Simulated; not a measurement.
# The cost of calculations on B15P15H34

B15P15H34 has 64 atoms, and is taken here with a charge of −1 and with spin multiplicity 2. A run at the PBE0-D4/def2-SVP level (650 basis functions) needed 20 s, on one NVIDIA H100 GPU and 5 threads of an AMD EPYC 7R13 (Zen 3).

Neighbour distances: B–P 1.94 to 2.01 Å, P–H 1.42 to 1.44 Å, B–H 1.22 to 1.23 Å. Single points, computed with an electronic-structure code. Settings: def2-SVP (650 functions); unrestricted; no search from other starts; density fitting. Each one ran with one NVIDIA H100 GPU and 5 threads of an AMD EPYC 7R13 (Zen 3).
- PBE-D4 (started from an earlier run): 12 s; energy −5509.40329 hartree
- PBE0-D4: 20 s; energy −5510.00189 hartree

No cost ratio is given, since the runs differ in settings. The highest filled level lies above zero in at least one run, where the extra charge is then held only by the finite basis.

The PBE0-D4 run was launched with `dft run in.yaml --threads 5 --pin off --events-out ev --progress --plain --max-ram 66560MiB --backend cuda --devices 0, --max-vram 37GiB`.

Each time is the wall time of a single run on a shared host, where other jobs can slow it. Other jobs may have used the GPU too. The times of the program are those of a development build of December 2026. Results belong to these settings; their convergence is not shown here.
